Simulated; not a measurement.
# Timings for C5H10OSi: HF and r²SCAN

C5H10OSi (SMILES C=CC1(O[SiH3])CC1) has 17 atoms, and is taken here as neutral and with spin multiplicity 1. A run at the r²SCAN-D4/def2-SVP level (152 basis functions) needed 3.6 s, on 4 threads of an Arm Neoverse N1. Every run below took under ten seconds.

Neighbour distances include: Si–O 1.62 Å, C–O 1.39 Å, C–C 1.32 to 1.51 Å, Si–H 1.45 to 1.47 Å. Single points, computed with an electronic-structure code. Each run used 4 threads of an Arm Neoverse N1.
- r²SCAN-D4 (def2-SVP, 152 functions; no search from other starts): 3.6 s; energy −560.74474 hartree
- HF (STO-3G, 49 functions): 0.32 s; energy −552.22552 hartree

No cost ratio is given, since the runs differ in settings.

The r²SCAN-D4/def2-SVP run was launched with `dft run input.yaml --threads 4 --pin off --max-ram 7830MiB --events-out events.jsonl --progress --plain --runs-dir runs`.

Each time is the wall time of a single run on a host shared with other jobs, which makes it rough. The program was a development build of December 2026, and later builds may differ in speed. Unless noted, its times include a search for a lower state from other starts. The results hold for the settings shown, and need not be converged.
